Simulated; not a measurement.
# What PBE and HSE06 cost for YGa26As26

The system is a supercell of composition YGa26As26 with a charge of +3 per cell. A run at the HSE06 level (53 atoms, 1×1×1 shifted k mesh) took 53 s, on one NVIDIA H100 GPU and 2 threads of an AMD EPYC 7R13 (Zen 3). Every run below took under a minute.

Cell: 53 atoms, edges of 12.017 Å, angles of 60°, 23.15 Å³ per atom. Single points with forces, run with an electronic-structure code. Settings: no spin polarisation. Hardware for each run: one NVIDIA H100 GPU and 2 threads of an AMD EPYC 7R13 (Zen 3).
- PBE (plane waves to 420 eV with PAW (an earlier set); 2×2×2 shifted mesh): 9.4 s; no gap, largest force 0.370 eV/Å
- r²SCAN (plane waves to 500 eV with PAW (an earlier set); 1×1×1 shifted mesh): 5.5 s; gap 0.08 eV, largest force 0.217 eV/Å
- HSE06 (plane waves to 420 eV with PAW (an earlier set); 1×1×1 shifted mesh): 53 s; largest force 0.248 eV/Å

No ratio to PBE is drawn for r²SCAN or HSE06, since the runs differ in settings. At one k point in this cell, the results of HSE06 may be off.

Times are wall-clock times, each measured once on a shared host, where other jobs can slow it. Other jobs may have used the GPU too. The program was a development build of December 2026, and later builds may differ in speed. Gaps lie between the cell's highest filled and lowest empty level on the k mesh. The results hold for the settings shown, and need not be converged.
